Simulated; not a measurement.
# The cost of calculations on Al2NH5O4

Al2NH5O4 has 12 atoms, and is taken here with a charge of +1 and with spin multiplicity 2. A run at the PBE0-D4/def2-TZVP level (259 basis functions) finished in 14 s, on 2 threads of an AMD EPYC 7R13 (Zen 3), building on an earlier run.

Neighbour distances include: Al–Al 2.49 Å, Al–O 1.63 to 1.87 Å, Al–N 1.94 Å, O–H 0.95 to 0.97 Å. Single points, computed with an electronic-structure code. Settings: def2-TZVP (259 functions); unrestricted; no search from other starts; started from an earlier run. Each run used 2 threads of an AMD EPYC 7R13 (Zen 3).

| Method | Energy (hartree) | Wall time |
| --- | --- | --- |
| PBE-D4 | −843.07987 | 7.0 s |
| PBE0-D4 | −843.12968 | 14 s |

No ratio is drawn from the two times, because of a start from an earlier run.

The PBE0-D4 run was launched with `dft run in.yaml --threads 2 --pin off --events-out ev --progress --plain --max-ram 32768MiB --backend cpu`.

Times are wall-clock times, each measured once on a host shared with other jobs, which makes it rough. The times of the program are those of a development build of December 2026. Results belong to these settings; their convergence is not shown here.
